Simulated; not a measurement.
# Timings for C13H10N2: PBE and PBE0

C13H10N2 has 25 atoms, and is taken here with a charge of −1 and with spin multiplicity 2. A run at the PBE0-D4/def2-SVP level (260 basis functions) needed 21 s, on 4 threads of an Arm Neoverse V1.

Neighbour distances: C–N 1.17 to 1.34 Å, C–C 1.34 to 1.55 Å, C–H 1.09 to 1.10 Å. Single points, run with an electronic-structure code. Settings: def2-SVP (260 functions); unrestricted; no search from other starts. Each one ran with 4 threads of an Arm Neoverse V1.

| Method | Energy (hartree) | Wall time | Notes |
| --- | --- | --- | --- |
| PBE-D4 | −609.69438 | 12 s | started from an earlier run |
| PBE0-D4 | −609.73538 | 21 s |  |

No ratio is drawn from the two times, since the runs differ in settings. The highest filled level lies above zero in at least one run, where the extra charge is then held only by the finite basis.

The PBE0-D4 run was launched with `dft run in.yaml --threads 4 --pin off --events-out ev --progress --plain --max-ram 6963MiB`.

Each time is the wall time of a single run on a shared host, where other jobs can slow it. The program was a development build of December 2026, and later builds may differ in speed. Results belong to these settings; their convergence is not shown here.
